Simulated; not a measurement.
# MgYTiS4: results and run times by method

The system is a crystal of composition MgYTiS4. A run at the r²SCAN level (14 atoms, 6×6×6 k mesh) needed 16 min, on 1 thread of an Arm Neoverse V1.

Cell: 14 atoms, space group Imma, edges of 7.621 Å, angles of 121.4°, 118.7° and 90°, 22.33 Å³ per atom. Single points with forces, stress, populations and field gradients, computed with an electronic-structure code. Settings: a 6×6×6 k mesh; spin-polarised. Each one ran with 1 thread of an Arm Neoverse V1.

| Method | Basis | Gap (eV) | Pressure (GPa) | Largest force (eV/Å) | Net moment (μB) | Wall time |
| --- | --- | --- | --- | --- | --- | --- |
| PBE | PAW, 420 eV | none | −0.2 | 0.092 | 1.98 | 5.1 min |
| r²SCAN | PAW, 500 eV | none | −0.2 | 0.136 | 2.00 | 16 min |

No ratio is drawn from the two times, since the runs differ in settings.

The r²SCAN run was launched with `dft run input.yaml --threads 1 --pin off --max-ram 3072MiB --backend cpu --events-out ev --progress --plain --runs-dir out`.

Times are wall-clock times, each measured once on a host shared with other jobs, which makes it rough. The program was a development build of December 2026, and later builds may differ in speed. With spin, its times can include a search for a lower state. Results belong to these settings; their convergence is not shown here.
